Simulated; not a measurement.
Timings for CuBN2H: HF and r²SCAN

CuBN2H has 5 atoms, and is taken here as neutral and with spin multiplicity 2. A run at the r²SCAN-D4/def2-SVP level (78 basis functions) needed 6.3 s, on 1 thread of an Arm Neoverse V1. Every run below took under ten seconds.

Neighbour distances include: Cu–N 1.81 Å, Cu–B 2.67 Å, N–N 1.49 Å, B–N 1.39 Å. Single points, run with an electronic-structure code. Settings: unrestricted. Each one ran with 1 thread of an Arm Neoverse V1.

Method     Basis                    Energy (hartree)  Wall time  Notes
r²SCAN-D4  def2-SVP (78 functions)  −1774.94012       6.3 s      no search from other starts
HF         STO-3G (34 functions)    −1752.94348       5.1 s

No cost ratio is given, since the runs differ in settings. ⟨S²⟩ of the unrestricted determinant reaches 1.85, against 0.75 for a pure spin state.

The r²SCAN-D4/def2-SVP run was launched with:
    dft run input.yaml --threads 1 --pin off --max-ram 2610MiB --events-out events.jsonl --progress --plain --runs-dir runs

Times are wall-clock times, each measured once on a shared host, where other jobs can slow it. The times of the program are those of a development build of December 2026. Unless noted, its times include a search for a lower state from other starts. Results belong to these settings; their convergence is not shown here.
